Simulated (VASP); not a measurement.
What PBE and r²SCAN cost for La3InB

The system is a crystal of composition La3InB. A relaxation of cell and atoms at the r²SCAN-D4 level (5 atoms, 4×4×4 k mesh) finished in 11 min in VASP, with 1 MPI rank on an Intel Xeon.

Starting cell: 5 atoms, space group Pm-3m, edges of 5.329 Å, angles of 90°, 30.27 Å³ per atom. Relaxations of cell and atoms, computed with VASP 6.6.1. Settings: a 4×4×4 k mesh; no spin polarisation. Each one ran with 1 MPI rank on an Intel Xeon.

Method     Basis                      Relaxed volume (Å³/atom)  Gap (eV)  Wall time
LDA        PAW (B, In_d, La), 500 eV  28.16                     none      1.9 min
PBE-D4     PAW (B, In_d, La), 500 eV  29.37                     none      2.1 min
r²SCAN-D4  PAW (B, In_d, La), 550 eV  30.26                     none      11 min

No ratio to PBE-D4 is drawn for r²SCAN-D4, since the runs differ in settings. The time of r²SCAN-D4 includes a first relaxation with PBE, which took 1.7 min.

Each step of the r²SCAN-D4 run was launched with:
    mpirun -np 1 vasp_std > vasp.out

Times are wall-clock times, each measured once on a host shared with other jobs, which makes it rough. Results belong to these settings; their convergence is not shown here.
